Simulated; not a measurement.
The cost of calculations on C3H12OSiSn

C3H12OSiSn has 18 atoms, and is taken here as neutral and with spin multiplicity 1. A run at the CCSD(T)/def2-SVP level (160 basis functions) finished in 2.2 s, on one NVIDIA H100 GPU and 2 threads of an AMD EPYC 7R13 (Zen 3), building on an earlier run. Every run below took under a minute.

Neighbour distances include: Sn–O 1.98 Å, Si–O 1.67 Å, Si–C 1.87 to 1.88 Å, Sn–H 1.71 to 1.72 Å. Single points, computed with an electronic-structure code. Settings: no search from other starts; core potential; started from an earlier run. Each run used one NVIDIA H100 GPU and 2 threads of an AMD EPYC 7R13 (Zen 3).

Method        Basis                      Energy (hartree)  Correlation energy (hartree)  HOMO–LUMO gap (eV)  Dipole (D)  Wall time  Notes
PBE-D4        def2-TZVP (283 functions)  −700.31975        –                             5.02                –           2.4 s
r²SCAN-D4     def2-TZVP (283 functions)  −700.67142        –                             5.70                1.15        2.7 s      also forces
CAM-B3LYP-D4  def2-TZVP (283 functions)  −700.63412        –                             9.46                –           3.9 s
PBE0-D4       def2-TZVP (283 functions)  −700.38648        –                             7.21                –           3.7 s
B2PLYP        def2-TZVP (283 functions)  −700.21420        –                             –                   –           3.4 s      13 frozen orbitals
MP2           def2-TZVP (283 functions)  −699.10450        −1.19555                      –                   –           2.2 s      13 frozen orbitals
RPA@PBE       def2-TZVP (283 functions)  −699.76680        −1.93848                      –                   –           3.1 s      13 frozen orbitals
CCSD(T)       def2-SVP (160 functions)   −698.51025        −0.94446                      –                   –           2.2 s      13 frozen orbitals

No ratio to PBE-D4/def2-TZVP is drawn for the higher levels, because of different settings or a start from an earlier run.

Neighbour distances at the start include: Sn–O 1.93 Å, Si–O 1.63 Å, Si–C 1.90 Å, Sn–H 1.66 to 1.67 Å. Geometry optimisations, run with an electronic-structure code. Settings: def2-SVP (160 functions); no search from other starts; core potential.

Method     Energy (hartree)  HOMO–LUMO gap (eV)  Dipole (D)  Wall time  Hardware
r²SCAN-D4  −700.32214        5.79                1.31        32 s       4 threads, Arm Neoverse V1
PBE0-D4    −700.04502        7.40                1.33        47 s       2 threads, AMD EPYC 7R13 (Zen 3)

No ratio is drawn from the two times, since the runs differ in hardware.

The CCSD(T)/def2-SVP run was launched with:
    dft run in.yaml --threads 2 --pin off --events-out ev --progress --plain --max-ram 22528MiB --backend cuda --devices 0, --max-vram 18GiB

Each time is the wall time of a single run on a shared host, where other jobs can slow it. Other jobs may have used the GPU too. The times of the program are those of a development build of December 2026. Results belong to these settings; their convergence is not shown here.
